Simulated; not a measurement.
# What PBE and CCSD(T) cost for BSiH2OCl

BSiH2OCl has 6 atoms, and is taken here as neutral and with spin multiplicity 1. A run at the CCSD(T)/def2-TZVPP level (174 basis functions) took 30 s, on 2 threads of an Arm Neoverse V2. Every run below took under a minute.

Neighbour distances: B–Cl 1.83 Å, Si–O 1.50 Å, B–Si 2.11 Å, B–H 1.20 Å. Single points, computed with an electronic-structure code. Settings: def2-TZVPP (174 functions). Each run used 2 threads of an Arm Neoverse V2.

| Method | Energy (hartree) | Correlation energy (hartree) | HOMO–LUMO gap (eV) | Wall time | Notes |
| --- | --- | --- | --- | --- | --- |
| PBE-D4 | −850.60531 | – | – | 1.6 s |  |
| r²SCAN-D4 | −850.94037 | – | – | 3.6 s |  |
| B3LYP-D4 | −851.09903 | – | – | 2.3 s |  |
| PBE0-D4 | −850.66162 | – | 5.91 | 2.1 s |  |
| ωB97M-V | −850.97614 | – | – | 7.5 s |  |
| CCSD(T) | −849.91680 | −0.71161 | – | 30 s | 12 frozen orbitals |

With matching settings and hardware, r²SCAN-D4 took about 2.2 times as long as PBE-D4, ωB97M-V about 4.6 times and CCSD(T) about 18 times.

The CCSD(T) run was launched with `dft run in.yaml --threads 2 --pin off --events-out ev --progress --plain --max-ram 4352MiB`.

Each time is the wall time of a single run on a host shared with other jobs, which makes it rough. The program was a development build of December 2026, and later builds may differ in speed. Unless noted, its times include a search for a lower state from other starts. Results belong to these settings; their convergence is not shown here.
